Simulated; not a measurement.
What r²SCAN and CCSD(T) cost for C6H8Cl2

C6H8Cl2 (SMILES C=C1CC(Cl)CC1Cl) has 16 atoms, and is taken here as neutral and with spin multiplicity 1. A run at the CCSD(T)/def2-SVP level (160 basis functions) needed 41 s, on 4 threads of an Arm Neoverse V2. Every run below took under a minute.

Neighbour distances: C–Cl 1.82 Å, C–C 1.34 to 1.54 Å, C–H 1.10 to 1.11 Å. Single points, computed with an electronic-structure code. Each one ran with 4 threads of an Arm Neoverse V2.

Method   Basis                       Energy (hartree)  Correlation energy (hartree)  Wall time  Notes
MP2      def2-TZVPP (382 functions)  −1152.32388       −1.37493                      13 s       16 frozen orbitals
CCSD(T)  def2-SVP (160 functions)    −1151.58748       −1.20646                      41 s       16 frozen orbitals

No ratio is drawn from the two times, since the runs differ in settings.

Another geometry was used too. Neighbour distances: C–Cl 1.79 to 1.80 Å, C–C 1.32 to 1.53 Å, C–H 1.08 to 1.09 Å. Single point, computed with an electronic-structure code. Settings: def2-SVP (160 functions); no search from other starts. r²SCAN-D4 took 2.2 s on 4 threads of an Arm Neoverse V2. Result: energy −1153.17966 hartree.

The CCSD(T)/def2-SVP run was launched with:
    dft run input.yaml --threads 4 --pin off --max-ram 7830MiB --events-out events.jsonl --progress --plain --runs-dir runs

Times are wall-clock times, each measured once on a host shared with other jobs, which makes it rough. The program was a development build of December 2026, and later builds may differ in speed. Unless noted, its times include a search for a lower state from other starts. Results belong to these settings; their convergence is not shown here.
